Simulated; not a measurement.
# Timings for HfB7: PBE, CCSD(T) and more

HfB7 has 8 atoms, and is taken here with a charge of −1 and with spin multiplicity 1. A run at the CCSD(T)/def2-SVPD level (175 basis functions) took 53 s, on 4 threads of an Intel Xeon Platinum 8259CL (Cascade Lake), building on an earlier run. Every run below took under a minute.

Neighbour distances: Hf–B 2.19 to 2.36 Å, B–B 1.55 to 1.85 Å. Single points, computed with an electronic-structure code. Settings: no search from other starts; core potential; started from an earlier run. Hardware for each run: 4 threads of an Intel Xeon Platinum 8259CL (Cascade Lake).

| Method | Basis | Energy (hartree) | Correlation energy (hartree) | HOMO–LUMO gap (eV) | Wall time | Notes |
| --- | --- | --- | --- | --- | --- | --- |
| PBE-D4 | def2-TZVPD (302 functions) | −221.57039 | – | 0.71 | 5.5 s | also forces |
| revPBE-D4 | def2-TZVPD (302 functions) | −221.85478 | – | 0.73 | 7.5 s |  |
| B97M-V | def2-TZVPD (302 functions) | −221.91054 | – | 0.97 | 16 s |  |
| r²SCAN-D4 | def2-TZVPD (302 functions) | −221.70490 | – | 0.96 | 6.0 s |  |
| CAM-B3LYP-D4 | def2-TZVPD (302 functions) | −221.58709 | – | 4.23 | 11 s |  |
| PBE0-D4 | def2-TZVPD (302 functions) | −221.54561 | – | 2.30 | 13 s |  |
| MP2 | def2-TZVPD (302 functions) | −220.99006 | −1.00158 | – | 31 s | 7 frozen orbitals |
| CCSD(T) | def2-SVPD (175 functions) | −220.73000 | −0.92994 | – | 53 s | 7 frozen orbitals |

No ratio to PBE-D4/def2-TZVPD is drawn for the higher levels, since the runs differ in settings.

The CCSD(T)/def2-SVPD run was launched with `dft run in.yaml --threads 4 --pin off --events-out ev --progress --plain --max-ram 4787MiB`.

Each time is the wall time of a single run on a shared host, where other jobs can slow it. The program was a development build of December 2026, and later builds may differ in speed. Results belong to these settings; their convergence is not shown here.
